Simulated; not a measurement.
# MgIn15O24 at 4 levels of theory: results, times and hardware

The system is a supercell of composition MgIn15O24 with a charge of +1 per cell. A run at the HSE06 level (40 atoms, 1×1×1 shifted k mesh) finished in 1.7 min, on 8 threads of an Intel Xeon 6975P-C (Granite Rapids), building on an earlier run. Every run below took under five minutes.

Cell: 40 atoms, edges of 8.910 Å, angles of 109.5°, 13.61 Å³ per atom. Single points with forces, run with an electronic-structure code. Settings: a 1×1×1 shifted k mesh; no spin polarisation. Hardware for each run: 8 threads of an Intel Xeon 6975P-C (Granite Rapids).

| Method | Basis | Gap (eV) | Largest force (eV/Å) | Wall time | Notes |
| --- | --- | --- | --- | --- | --- |
| LDA | PAW (an earlier set), 420 eV | 0.02 | 0.235 | 3.2 s |  |
| PBE | PAW (an earlier set), 550 eV | 0.02 | 0.005 | 4.1 s |  |
| r²SCAN | PAW (an earlier set), 500 eV | 0.02 | 0.155 | 8.1 s |  |
| HSE06 | PAW (an earlier set), 420 eV | 0.39 | 0.218 | 1.7 min | started from an earlier run; also populations and analysis of states |

No ratio to PBE is drawn for r²SCAN or HSE06, since the runs differ in settings. From LDA to HSE06 the gap goes from 0.02 to 0.39 eV. At one k point in this cell, the results of HSE06 may be off.

The HSE06 run was launched with `dft run input.yaml --threads 8 --pin off --max-ram 18841MiB --backend cpu --events-out ev --progress --plain --runs-dir out`.

Times are wall-clock times, each measured once on a host shared with other jobs, which makes it rough. The program was a development build of December 2026, and later builds may differ in speed. Gaps lie between the cell's highest filled and lowest empty level on the k mesh. The 1×1×1 mesh is coarse, and a denser one would cost more. Results belong to these settings; their convergence is not shown here.
